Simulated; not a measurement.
# The cost of calculations on N3H4

N3H4 (SMILES N#N.[NH4+]) has 7 atoms, and is taken here with a charge of +1 and with spin multiplicity 1. A run at the CCSD(T)/def2-TZVPPD level (179 basis functions) needed 27 s, on 2 threads of an Arm Neoverse V1. Every run below took under a minute.

Neighbour distances: N–N 1.09 Å, N–H 1.02 to 1.04 Å. No bond of normal length joins NH4 and N2, which come within 1.97 Å. Single points, computed with an electronic-structure code. Each one ran with 2 threads of an Arm Neoverse V1.

| Method | Basis | Energy (hartree) | Correlation energy (hartree) | Wall time | Notes |
| --- | --- | --- | --- | --- | --- |
| PBE-D4 | def2-TZVPPD (179 functions) | −166.31270 | – | 1.3 s |  |
| revPBE-D4 | def2-TZVPPD (179 functions) | −166.46978 | – | 1.3 s |  |
| B97M-V | def2-TZVPPD (179 functions) | −166.47513 | – | 4.6 s |  |
| r²SCAN-D4 | def2-TZVPPD (179 functions) | −166.41096 | – | 2.4 s |  |
| B3LYP-D4 | def2-TZVPPD (179 functions) | −166.51214 | – | 1.8 s |  |
| HSE06-D4 | def2-TZVPPD (179 functions) | −166.30586 | – | 1.8 s |  |
| ωB97M-V | def2-TZVPPD (179 functions) | −166.44849 | – | 4.8 s |  |
| B2PLYP | def2-TZVPPD (179 functions) | −166.38804 | – | 3.0 s | 3 frozen orbitals |
| MP2 | def2-QZVPPD (321 functions) | −166.21200 | −0.64376 | 8.5 s | 3 frozen orbitals |
| CCSD(T) | def2-TZVPPD (179 functions) | −166.20505 | −0.64362 | 27 s | 3 frozen orbitals |

On like hardware and at like settings, ωB97M-V/def2-TZVPPD took about 3.7 times as long as PBE-D4/def2-TZVPPD, B2PLYP/def2-TZVPPD about 2.3 times and CCSD(T)/def2-TZVPPD about 21 times. No ratio to PBE-D4/def2-TZVPPD is drawn for MP2/def2-QZVPPD, since the runs differ in settings.

The CCSD(T)/def2-TZVPPD run was launched with `dft run in.yaml --threads 2 --pin off --events-out ev --progress --plain --max-ram 5222MiB`.

Each time is the wall time of a single run on a shared host, where other jobs can slow it. The program was a development build of December 2026, and later builds may differ in speed. Unless noted, its times include a search for a lower state from other starts. Results belong to these settings; their convergence is not shown here.
